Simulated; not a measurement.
# CH5AlO2Si: results and run times by method

CH5AlO2Si has 10 atoms, and is taken here with a charge of −1 and with spin multiplicity 2. A run at the B97/ANO-RCC-VTZP level (228 basis functions) finished in 3.8 min, on 4 threads of an Intel Xeon 6975P-C (Granite Rapids).

Neighbour distances include: Al–Si 2.32 Å, Si–O 1.65 Å, Al–O 1.69 Å, Si–C 1.90 Å. Single points, computed with an electronic-structure code. Each run used 4 threads of an Intel Xeon 6975P-C (Granite Rapids).
- r²SCAN-D3(BJ) (pcseg-2, 228 functions; restricted open-shell; scalar-relativistic): 24 s; energy −724.55822 hartree
- B97 (ANO-RCC-VTZP, 228 functions; unrestricted; also forces): 3.8 min; energy −724.67770 hartree

No cost ratio is given, since the runs differ in settings.

The B97/ANO-RCC-VTZP run was launched with `dft run in.yaml --threads 4 --pin off --events-out ev --progress --plain --max-ram 10444MiB`.

Times are wall-clock times, each measured once on a host shared with other jobs, which makes it rough. The program was a development build of December 2026, and later builds may differ in speed. Unless noted, its times include a search for a lower state from other starts. Results belong to these settings; their convergence is not shown here.
